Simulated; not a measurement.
# SiN2H6F4: results and run times by method

The system is a periodic cell of composition SiN2H6F4. A run at the r²SCAN level (26 atoms, 4×3×3 k mesh) needed 45 s, on 1 thread of an Arm Neoverse V2. Every run below took under a minute.

Cell: 26 atoms, space group P2_1/c, edges of 5.119, 7.219 and 6.900 Å, angles of 90°, 92.1° and 90°, 9.80 Å³ per atom. Single points with forces, stress, populations and field gradients, computed with an electronic-structure code. Settings: a 4×3×3 k mesh; no spin polarisation. Each run used 1 thread of an Arm Neoverse V2.

| Method | Basis | Gap (eV) | Pressure (GPa) | Largest force (eV/Å) | Wall time |
| --- | --- | --- | --- | --- | --- |
| PBE | PAW, 420 eV | 6.70 | 0.2 | 0.096 | 21 s |
| r²SCAN | PAW, 500 eV | 7.41 | −3.4 | 0.585 | 45 s |

No ratio is drawn from the two times, since the runs differ in settings.

The r²SCAN run was launched with `dft run input.yaml --threads 1 --pin off --max-ram 2560MiB --backend cpu --events-out ev --progress --plain --runs-dir out`.

Each time is the wall time of a single run on a shared host, where other jobs can slow it. The times of the program are those of a development build of December 2026. Gaps are read on the k mesh, which can miss the band edges. Results belong to these settings; their convergence is not shown here.
